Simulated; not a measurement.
# How long does r²SCAN take for ReTl3Te4?

The system is a crystal of composition ReTl3Te4. A run at the r²SCAN level (8 atoms, 10×4×4 k mesh) took 3.6 min, on 1 thread of an Arm Neoverse V1. Every run below took under five minutes.

Cell: 8 atoms, space group Pmm2, edges of 3.380, 9.004 and 8.620 Å, angles of 90°, 32.79 Å³ per atom. Single points with forces and stress, run with an electronic-structure code. Settings: a 10×4×4 k mesh; no spin polarisation. Each run used 1 thread of an Arm Neoverse V1.
- PBE (plane waves to 420 eV with PAW; also DOS, populations and fields on a grid): 4.8 min; no gap, pressure 0.0 GPa, largest force 0.005 eV/Å
- r²SCAN (plane waves to 500 eV with PAW): 3.6 min; no gap, pressure −0.8 GPa, largest force 0.196 eV/Å

No ratio is drawn from the two times, since the runs differ in settings.

The r²SCAN run was launched with `dft run input.yaml --threads 1 --pin off --max-ram 2560MiB --backend cpu --events-out ev --progress --plain --runs-dir out`.

Times are wall-clock times, each measured once on a host shared with other jobs, which makes it rough. The times of the program are those of a development build of December 2026. The results hold for the settings shown, and need not be converged.
